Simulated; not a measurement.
# Timings for CH4Al2B: HF and r²SCAN

CH4Al2B has 8 atoms, and is taken here as neutral and with spin multiplicity 2. A run at the r²SCAN-D4/def2-SVP level (84 basis functions) needed 3.6 s, on 2 threads of an Intel Xeon Platinum 8259CL (Cascade Lake). Every run below took under ten seconds.

Neighbour distances include: Al–Al 2.61 Å, Al–C 2.00 to 2.02 Å, B–C 1.38 Å, Al–H 1.57 to 1.62 Å. Single points, computed with an electronic-structure code. Settings: unrestricted. Each one ran with 2 threads of an Intel Xeon Platinum 8259CL (Cascade Lake).
- r²SCAN-D4 (def2-SVP, 84 functions; no search from other starts): 3.6 s; energy −549.81124 hartree
- HF (STO-3G, 32 functions): 0.79 s; energy −541.93683 hartree

No cost ratio is given, since the runs differ in settings.

The r²SCAN-D4/def2-SVP run was launched with `dft run input.yaml --threads 2 --pin off --max-ram 4350MiB --events-out events.jsonl --progress --plain --runs-dir runs`.

Times are wall-clock times, each measured once on a shared host, where other jobs can slow it. The program was a development build of December 2026, and later builds may differ in speed. Unless noted, its times include a search for a lower state from other starts. The results hold for the settings shown, and need not be converged.
